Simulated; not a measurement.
How long does CCSD(T) take for C2HAlF?

C2HAlF (SMILES [F][AlH-]1[C][C]1) has 5 atoms, and is taken here with a charge of −1 and with spin multiplicity 1. A run at the CCSD(T)/def2-SVPD level (95 basis functions) took 7.8 s, on 1 thread of an Arm Neoverse V1.

Neighbour distances: Al–F 1.72 Å, Al–C 1.97 Å, C–C 1.27 Å, Al–H 1.61 Å. Single points, computed with an electronic-structure code. Each run used 1 thread of an Arm Neoverse V1.

Method   Basis                        Energy (hartree)  Correlation energy (hartree)  HOMO–LUMO gap (eV)  Wall time  Notes
PBE0     def2-TZVPD (166 functions)   −418.89136        –                             5.33                5.7 s      also forces
MP2      def2-TZVPPD (179 functions)  −418.41640        −0.63854                      –                   5.4 s      8 frozen orbitals
CCSD(T)  def2-SVPD (95 functions)     −418.05326        −0.56622                      –                   7.8 s      8 frozen orbitals

No ratio to PBE0/def2-TZVPD is drawn for MP2/def2-TZVPPD or CCSD(T)/def2-SVPD, since the runs differ in settings.

Another geometry was used too. Neighbour distances: Al–F 1.72 Å, Al–C 1.96 Å, C–C 1.31 Å, Al–H 1.61 Å. Single point, run with an electronic-structure code. Settings: def2-SVPD (95 functions); no search from other starts. r²SCAN-D4 took 2.7 s on 1 thread of an Arm Neoverse V1. Result: energy −418.79857 hartree.

The CCSD(T)/def2-SVPD run was launched with:
    dft run input.yaml --threads 1 --pin off --max-ram 2610MiB --events-out events.jsonl --progress --plain --runs-dir runs

Each time is the wall time of a single run on a host shared with other jobs, which makes it rough. The times of the program are those of a development build of December 2026. Unless noted, its times include a search for a lower state from other starts. The results hold for the settings shown, and need not be converged.
